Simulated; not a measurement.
# Timings for AuIn2: PBE and r²SCAN

The system is a crystal of composition AuIn2. A run at the r²SCAN level (12 atoms, 4×8×4 k mesh) took 83 s, on 1 thread of an Intel Xeon 6975P-C (Granite Rapids). Every run below took under five minutes.

Cell: 12 atoms, space group Pnma, edges of 7.449, 4.285 and 8.839 Å, angles of 90°, 23.51 Å³ per atom. Single points with forces and stress, run with an electronic-structure code. Settings: a 4×8×4 k mesh; no spin polarisation. Each run used 1 thread of an Intel Xeon 6975P-C (Granite Rapids).

| Method | Basis | Gap (eV) | Pressure (GPa) | Largest force (eV/Å) | Wall time | Notes |
| --- | --- | --- | --- | --- | --- | --- |
| PBE | PAW, 420 eV | none | 0.0 | 0.002 | 3.2 min | also bands on a path, DOS, populations and fields on a grid |
| r²SCAN | PAW, 500 eV | none | −2.8 | 0.037 | 83 s |  |

No ratio is drawn from the two times, since the runs differ in settings.

The r²SCAN run was launched with `dft run input.yaml --threads 1 --pin off --max-ram 2560MiB --backend cpu --events-out ev --progress --plain --runs-dir out`.

Times are wall-clock times, each measured once on a host shared with other jobs, which makes it rough. The times of the program are those of a development build of December 2026. The results hold for the settings shown, and need not be converged.
